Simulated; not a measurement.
The cost of calculations on CH3BrFGaSe

CH3BrFGaSe has 8 atoms, and is taken here with a charge of −1 and with spin multiplicity 2. A run at the r²SCAN0/ANO-RCC-VTZP level (231 basis functions) took 3.8 min, on 4 threads of an Arm Neoverse V2. Every run below took under five minutes.

Neighbour distances include: Ga–Br 2.29 Å, Ga–Se 2.31 Å, Ga–C 1.99 Å, C–F 1.39 Å. Single points with forces, run with an electronic-structure code. Settings: unrestricted. Each run used 4 threads of an Arm Neoverse V2.

Method   Basis                         Energy (hartree)  Wall time
wPBEh    aug-cc-pVDZ (181 functions)   −7039.34363       98 s
r²SCAN0  ANO-RCC-VTZP (231 functions)  −7119.84583       3.8 min

No ratio is drawn from the two times, since the runs differ in settings.

The r²SCAN0/ANO-RCC-VTZP run was launched with:
    dft run in.yaml --threads 4 --pin off --events-out ev --progress --plain --max-ram 10444MiB

Each time is the wall time of a single run on a shared host, where other jobs can slow it. The times of the program are those of a development build of December 2026. Unless noted, its times include a search for a lower state from other starts. The results hold for the settings shown, and need not be converged.
